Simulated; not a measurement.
# Timings for C21H12N2S6: PBE and PBE0

C21H12N2S6 (SMILES CN(C)c1cc2sc(-c3cc4sc(-c5cc6sc(C#N)cc6s5)cc4s3)cc2s1) has 41 atoms, and is taken here as neutral and with spin multiplicity 3, which need not be its ground state. A run at the PBE0-D4/def2-TZVP level (1007 basis functions) took 19 s, on one NVIDIA H100 GPU and 2 threads of an AMD EPYC 7R13 (Zen 3). Every run below took under a minute.

Neighbour distances: C–S 1.74 to 1.78 Å, C–N 1.18 to 1.45 Å, C–C 1.40 to 1.44 Å, C–H 1.10 to 1.12 Å. Single points, run with an electronic-structure code. Settings: def2-TZVP (1007 functions); unrestricted; no search from other starts; density fitting. Hardware for each run: one NVIDIA H100 GPU and 2 threads of an AMD EPYC 7R13 (Zen 3).
- PBE-D4 (started from an earlier run): 11 s; energy −3304.39012 hartree
- PBE0-D4: 19 s; energy −3304.59355 hartree

No ratio is drawn from the two times, since the runs differ in settings.

The PBE0-D4 run was launched with `dft run in.yaml --threads 2 --pin off --events-out ev --progress --plain --max-ram 32768MiB --backend cuda --devices 0, --max-vram 18GiB`.

Times are wall-clock times, each measured once on a shared host, where other jobs can slow it. Other jobs may have used the GPU too. The times of the program are those of a development build of December 2026. The results hold for the settings shown, and need not be converged.
